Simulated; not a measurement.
# Timings for C2H4Si: HF and r²SCAN

C2H4Si (SMILES [CH]1C[SiH+]1) has 7 atoms, and is taken here with a charge of +1 and with spin multiplicity 2. A run at the r²SCAN-D4/def2-SVP level (66 basis functions) needed 8.2 s, on 1 thread of an AMD EPYC (Zen 3). Every run below took under ten seconds.

Neighbour distances: Si–C 1.80 to 1.98 Å, C–C 1.50 Å, Si–H 1.44 Å, C–H 1.08 to 1.09 Å. Single points, run with an electronic-structure code. Settings: unrestricted. Each run used 1 thread of an AMD EPYC (Zen 3).
- r²SCAN-D4 (def2-SVP, 66 functions; no search from other starts): 8.2 s; energy −367.43872 hartree
- HF (STO-3G, 23 functions): 0.77 s; energy −362.36950 hartree

No cost ratio is given, since the runs differ in settings.

The r²SCAN-D4/def2-SVP run was launched with `dft run input.yaml --threads 1 --pin off --max-ram 2610MiB --events-out events.jsonl --progress --plain --runs-dir runs`.

Times are wall-clock times, each measured once on a host shared with other jobs, which makes it rough. The program was a development build of December 2026, and later builds may differ in speed. Unless noted, its times include a search for a lower state from other starts. The results hold for the settings shown, and need not be converged.
